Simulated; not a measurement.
# Si129 at 2 levels of theory: results, times and hardware

The system is a supercell of composition Si129 with a charge of +2 per cell. A run at the HSE06 level (129 atoms, 1×1×1 shifted k mesh) finished in 53 s, on one NVIDIA GB200 GPU and 8 threads of an Arm Neoverse V2. Every run below took under a minute.

Cell: 129 atoms, edges of 15.366 Å, angles of 60°, 19.89 Å³ per atom. Single point with forces, populations and analysis of states, computed with an electronic-structure code. Settings: plane waves to 420 eV with PAW; a 1×1×1 shifted k mesh; no spin polarisation; symmetry off. HSE06 took 53 s on one NVIDIA GB200 GPU and 8 threads of an Arm Neoverse V2. Result: gap 1.30 eV, largest force 0.066 eV/Å.

Starting cell: 129 atoms, edges of 15.366 Å, angles of 60°, 19.89 Å³ per atom. Its atoms' positions may differ from those above. Relaxation of the atoms, run with an electronic-structure code. Further output: populations. Settings: plane waves to 420 eV with PAW; a 1×1×1 shifted k mesh; no spin polarisation; symmetry off. PBEsol took 7.3 s on one NVIDIA GB200 GPU and 8 threads of an Arm Neoverse V2. Result: gap 0.61 eV.

The HSE06 run was launched with `dft run in.yaml --threads 8 --pin off --max-ram 118750MiB --runs-dir r --events-out ev --progress --plain --backend cuda --devices 0, --max-vram 170GiB`.

Times are wall-clock times, each measured once on a host shared with other jobs, which makes it rough. Other jobs may have used the GPU too. The program was a development build of December 2026, and later builds may differ in speed. Gaps lie between the cell's highest filled and lowest empty level on the k mesh. Results belong to these settings; their convergence is not shown here.
